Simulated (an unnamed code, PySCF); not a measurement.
Timings for C5H9BSi: r²SCAN, CCSD(T) and more

C5H9BSi (SMILES BC=C1C=C[SiH]1C) has 16 atoms, and is taken here as neutral and with spin multiplicity 1. A run at the CCSD(T)/def2-SVP level (147 basis functions) took 23 s in the unnamed code, on 4 threads of an Arm Neoverse V2.

Neighbour distances include: Si–C 1.87 to 1.90 Å, C–C 1.36 to 1.47 Å, B–C 1.53 Å, Si–H 1.50 Å. Single points, computed with the unnamed code. Each one ran with 4 threads of an Arm Neoverse V2.

Method   Basis                       Energy (hartree)  Correlation energy (hartree)  Wall time  Notes
MP2      def2-TZVPP (354 functions)  −509.24936        −1.02023                      8.7 s      11 frozen orbitals
CCSD(T)  def2-SVP (147 functions)    −508.82963        −0.94513                      23 s       11 frozen orbitals

No cost ratio is given, since the runs differ in settings.

Another geometry was used too. Neighbour distances include: Si–C 1.89 to 1.91 Å, C–C 1.35 to 1.46 Å, B–C 1.53 Å, Si–H 1.47 Å. NMR calculation with field gradients, run with PySCF 2.14.0 (with in-house routines). Settings: pcSseg-1 (171 functions); density fitting; PBE0. Result: mean C shielding 48.5 ppm, mean H shielding 26.84 ppm, HOMO–LUMO gap 5.06 eV.

Another geometry was used too. Neighbour distances include: Si–C 1.90 to 1.92 Å, C–C 1.35 to 1.46 Å, B–C 1.53 Å, Si–H 1.47 Å. Single point, run with the unnamed code. Settings: def2-SVP (147 functions); no search from other starts. r²SCAN-D4 took 2.0 s on 4 threads of an Arm Neoverse V2. Result: energy −509.80033 hartree.

The CCSD(T)/def2-SVP run was launched with:
    dft run input.yaml --threads 4 --pin off --max-ram 7830MiB --events-out events.jsonl --progress --plain --runs-dir runs

Each time is the wall time of a single run on a shared host, where other jobs can slow it. The times of the unnamed code are those of a development build of December 2026. Unless noted, its times include a search for a lower state from other starts. The results hold for the settings shown, and need not be converged.
